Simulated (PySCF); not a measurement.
# C9H10N at 2 levels of theory: results, times and hardware

C9H10N (SMILES CC#[N+]Cc1ccccc1) has 20 atoms, and is taken here with a charge of +1 and with spin multiplicity 1. A run at the ωB97X-D3(BJ)/ma-def2-SVP level (230 basis functions) finished in 23 s in PySCF, on 1 thread of an Arm Neoverse V2.

Neighbour distances: C–N 1.15 to 1.44 Å, C–C 1.39 to 1.51 Å, C–H 1.09 to 1.10 Å. Single points, run with PySCF 2.14.0 (with in-house routines). Settings: ma-def2-SVP (230 functions); density fitting. Each one ran with 1 thread of an Arm Neoverse V2.
- BP86-D3(BJ): 33 s; energy −403.19240 hartree, HOMO–LUMO gap 3.25 eV
- ωB97X-D3(BJ): 23 s; energy −403.36172 hartree, HOMO–LUMO gap 9.61 eV

On like hardware and at like settings, ωB97X-D3(BJ) took about 0.71 times as long as BP86-D3(BJ). A ratio under one can come from fewer iterations or a quieter host.

Each time is the wall time of a single run on a shared host, where other jobs can slow it. Results belong to these settings; their convergence is not shown here.
